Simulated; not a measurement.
# C2H8MoN2: results and run times by method

C2H8MoN2 has 13 atoms, and is taken here with a charge of +1 and with spin multiplicity 2. A run at the HSE06-D4/def2-TZVP level (212 basis functions) took 7.0 s, on 4 threads of an Arm Neoverse V2, building on an earlier run. Every run below took under ten seconds.

Neighbour distances: Mo–N 1.74 Å, Mo–C 2.11 Å, N–H 1.02 Å, C–H 1.10 to 1.11 Å. Single points, run with an electronic-structure code. Settings: def2-TZVP (212 functions); unrestricted; no search from other starts; core potential. Hardware for each run: 4 threads of an Arm Neoverse V2.
- PBE-D4 (started from an earlier run): 4.4 s; energy −258.33342 hartree
- HSE06-D4 (started from an earlier run): 7.0 s; energy −258.25929 hartree
- PBE0-D4: 8.0 s; energy −258.26996 hartree

No ratio to PBE-D4 is drawn for HSE06-D4 or PBE0-D4, because of different settings or a start from an earlier run.

The HSE06-D4 run was launched with `dft run in.yaml --threads 4 --pin off --events-out ev --progress --plain --max-ram 4787MiB`.

Each time is the wall time of a single run on a shared host, where other jobs can slow it. The times of the program are those of a development build of December 2026. The results hold for the settings shown, and need not be converged.
